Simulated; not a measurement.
# Timings for Ca27F53: PBE, HSE06 and more

The system is a supercell of composition Ca27F53. A run at the HSE06 level (80 atoms, 1×1×1 k mesh) took 9.3 min, on 8 threads of an AMD EPYC (Zen 3).

Cell: 80 atoms, edges of 11.692 Å, angles of 60°, 14.13 Å³ per atom. Single points with forces, computed with an electronic-structure code. Settings: spin-polarised; total moment held. Hardware for each run: 8 threads of an AMD EPYC (Zen 3).

| Method | Basis | k mesh | Gap (eV) | Largest force (eV/Å) | Net moment (μB) | Wall time |
| --- | --- | --- | --- | --- | --- | --- |
| PBE | PAW (an earlier set), 420 eV | 1×1×1 shifted | 1.06 | 0.034 | 1.00 | 68 s |
| r²SCAN | PAW (an earlier set), 500 eV | 1×1×1 | 1.34 | 0.086 | 1.00 | 87 s |
| HSE06 | PAW (an earlier set), 420 eV | 1×1×1 | 1.78 | 0.074 | 1.00 | 9.3 min |

No ratio to PBE is drawn for r²SCAN or HSE06, since the runs differ in settings.

The HSE06 run was launched with `dft run input.yaml --threads 8 --pin off --max-ram 19783MiB --backend cpu --events-out ev --progress --plain --runs-dir out`.

Times are wall-clock times, each measured once on a shared host, where other jobs can slow it. The times of the program are those of a development build of December 2026. With spin, its times can include a search for a lower state. Gaps lie between the cell's highest filled and lowest empty level on the k mesh. Results belong to these settings; their convergence is not shown here.
